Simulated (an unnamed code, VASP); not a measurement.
# The cost of calculations on LuAl2Ge2

The system is a periodic cell of composition LuAl2Ge2. A run at the r²SCAN level (5 atoms, 5×5×3 shifted k mesh) finished in 7.7 min in VASP, with 1 MPI rank on an Intel Xeon.

Cell: 5 atoms, space group P1, edges of 4.080, 4.080 and 6.488 Å, angles of 90°, 90° and 120°, 18.70 Å³ per atom. Single points with forces and stress, computed with VASP 6.6.1. Settings: a 5×5×3 shifted k mesh; no spin polarisation. Each one ran with 1 MPI rank on an Intel Xeon.

| Method | Basis | Gap (eV) | Pressure (GPa) | Largest force (eV/Å) | Wall time | Notes |
| --- | --- | --- | --- | --- | --- | --- |
| RPBE | PAW (Al, Ge_d, Lu), 600 eV | none | 12.9 | 2.092 | 2.5 min |  |
| r²SCAN | PAW (Al, Ge_d, Lu), 660 eV | none | 8.9 | 2.021 | 7.7 min | also fields on a grid |

No ratio is drawn from the two times, since the runs differ in settings. The forces show that the atoms are well away from equilibrium. The time of r²SCAN includes a first step with PBE, which took 2.1 min.

The starting cell is the same as above. Relaxation of the atoms, computed with the unnamed code. Further output: DOS, populations and fields on a grid. Settings: plane waves to 500 eV with PAW; a 5×5×3 shifted k mesh; no spin polarisation; started from an earlier run. r²SCAN result: no gap.

Each step of the r²SCAN (VASP) run was launched with `mpirun -np 1 vasp_std > vasp.out`.

Each time is the wall time of a single run on a host shared with other jobs, which makes it rough. The unnamed code was a development build of December 2026. Results belong to these settings; their convergence is not shown here.
